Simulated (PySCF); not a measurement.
# At5 at 4 levels of theory: results, times and hardware

At5 has 5 atoms, and is taken here with a charge of +1 and with spin multiplicity 3, which need not be its ground state. A run at the ωB97X level (130 basis functions) finished in 24 s in PySCF, on 4 threads of an Intel Xeon Platinum 8375C (Ice Lake), building on an earlier run. Every run below took under five minutes.

Neighbour distances: At–At 2.96 to 3.23 Å. Single points with forces, computed with PySCF 2.14.0. Settings: At def2-SVP with ECP60 (130 functions); unrestricted; density fitting; started from an earlier run. Each one ran with 4 threads of an Intel Xeon Platinum 8375C (Ice Lake).

| Method | Energy (hartree) | Wall time |
| --- | --- | --- |
| BLYP | −1312.03974 | 52 s |
| BP86 | −1313.02836 | 61 s |
| TPSS | −1311.80032 | 89 s |
| ωB97X | −1312.36945 | 24 s |

No ratio to BLYP is drawn for TPSS or ωB97X, because of a start from an earlier run.

The ωB97X run was launched with `OMP_NUM_THREADS=4 python run.py`.

Times are wall-clock times, each measured once on a shared host, where other jobs can slow it. The results hold for the settings shown, and need not be converged.
